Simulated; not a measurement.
# What PBE and PBE0 cost for In3Sb3H12

In3Sb3H12 has 18 atoms, and is taken here with a charge of −1 and with spin multiplicity 2. A run at the PBE0-D4/def2-TZVP level (372 basis functions) needed 14 s, on one NVIDIA H100 GPU and 2 threads of an AMD EPYC 7R13 (Zen 3).

Neighbour distances: In–Sb 2.91 Å, Sb–H 1.72 Å, In–H 1.73 to 1.74 Å. Single points, run with an electronic-structure code. Settings: def2-TZVP (372 functions); unrestricted; no search from other starts; core potential. Each run used one NVIDIA H100 GPU and 2 threads of an AMD EPYC 7R13 (Zen 3).
- PBE-D4 (started from an earlier run): 10 s; energy −1298.38947 hartree
- PBE0-D4: 14 s; energy −1298.42940 hartree

No cost ratio is given, since the runs differ in settings. The highest filled level lies above zero in at least one run, where the extra charge is then held only by the finite basis.

The PBE0-D4 run was launched with `dft run in.yaml --threads 2 --pin off --events-out ev --progress --plain --max-ram 32768MiB --backend cuda --devices 0, --max-vram 18GiB`.

Times are wall-clock times, each measured once on a host shared with other jobs, which makes it rough. Other jobs may have used the GPU too. The times of the program are those of a development build of December 2026. The results hold for the settings shown, and need not be converged.
